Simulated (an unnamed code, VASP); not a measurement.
# Timings for Sb: PBE, B3LYP and more

The system is a crystal of composition Sb. A relaxation of cell and atoms at the B3LYP level (2 atoms, 5×5×3 k mesh) finished in 25 min in VASP, with 1 MPI rank on an Intel Xeon Platinum 8488C (Sapphire Rapids).

Starting cell: 2 atoms, space group P6_3/mmc, edges of 3.355, 3.355 and 5.470 Å, angles of 90°, 90° and 120°, 26.65 Å³ per atom. Relaxations of cell and atoms, run with VASP 6.6.1. Settings: plane waves to 600 eV with PAW (Sb); no spin polarisation.

| Method | k mesh | Relaxed volume (Å³/atom) | Gap (eV) | Wall time | Hardware |
| --- | --- | --- | --- | --- | --- |
| PBE | 9×9×5 | 27.29 | none | 2.7 min | 1 MPI rank, Intel Xeon 6975P-C (Granite Rapids) |
| PBEsol-D3(BJ) | 9×9×5 | 24.74 | none | 60 s | 1 MPI rank, Intel Xeon 6975P-C (Granite Rapids) |
| r²SCAN | 9×9×5 | 26.89 | none | 2.1 min | 1 MPI rank, Intel Xeon 6975P-C (Granite Rapids) |
| B3LYP | 5×5×3 | 27.75 | none | 25 min | 1 MPI rank, Intel Xeon Platinum 8488C (Sapphire Rapids) |
| PBE0 | 5×5×3 | 25.37 | none | 16 min | 1 MPI rank, Intel Xeon 6975P-C (Granite Rapids) |

No ratio to PBE is drawn for r²SCAN, B3LYP or PBE0, since the runs differ in hardware or settings. The cell relaxes to 26.89 Å³ per atom with r²SCAN, against 27.29 with PBE. The times of B3LYP and PBE0 include a first step with PBE, which took 5.0 s and 3.4 s.

The cell is the same as at the start above. Single points with forces and stress, computed with the unnamed code. Settings: a 5×5×3 k mesh; no spin polarisation.

| Method | Basis | Gap (eV) | Pressure (GPa) |
| --- | --- | --- | --- |
| PBE | all-electron LAPW | none | 0.5 |
| r²SCAN | PAW, 500 eV | none | −0.3 |
| PBE0 | PAW, 420 eV | none | −2.1 |

No ratio to PBE is drawn for r²SCAN or PBE0, since the runs differ in hardware and settings.

Each step of the B3LYP run was launched with `mpirun -np 1 vasp_std > vasp.out`.

Each time is the wall time of a single run on a shared host, where other jobs can slow it. The results hold for the settings shown, and need not be converged.
